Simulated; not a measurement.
# What PBE and CCSD(T) cost for C3H2OSi

C3H2OSi has 7 atoms, and is taken here as neutral and with spin multiplicity 1. A run at the CCSD(T)/def2-TZVPP level (194 basis functions) finished in 66 s, on 2 threads of an Arm Neoverse V2. Every run below took under five minutes.

Neighbour distances include: Si–O 1.65 Å, Si–C 2.00 to 2.11 Å, C–O 1.44 Å, C–C 1.33 to 1.35 Å. Single points, run with an electronic-structure code. Settings: def2-TZVPP (194 functions). Each run used 2 threads of an Arm Neoverse V2.

| Method | Energy (hartree) | Correlation energy (hartree) | HOMO–LUMO gap (eV) | Wall time | Notes |
| --- | --- | --- | --- | --- | --- |
| PBE-D4 | −479.81238 | – | – | 2.2 s |  |
| r²SCAN-D4 | −480.03919 | – | – | 4.2 s |  |
| B3LYP-D4 | −480.19987 | – | – | 2.7 s |  |
| PBE0-D4 | −479.82904 | – | 3.26 | 2.8 s |  |
| ωB97M-V | −480.09235 | – | – | 9.0 s |  |
| CCSD(T) | −479.33482 | −0.85519 | – | 66 s | 9 frozen orbitals |

With matching settings and hardware, r²SCAN-D4 took about 1.9 times as long as PBE-D4, ωB97M-V about 4.1 times and CCSD(T) about 30 times.

The CCSD(T) run was launched with `dft run in.yaml --threads 2 --pin off --events-out ev --progress --plain --max-ram 4352MiB`.

Times are wall-clock times, each measured once on a host shared with other jobs, which makes it rough. The times of the program are those of a development build of December 2026. Unless noted, its times include a search for a lower state from other starts. The results hold for the settings shown, and need not be converged.
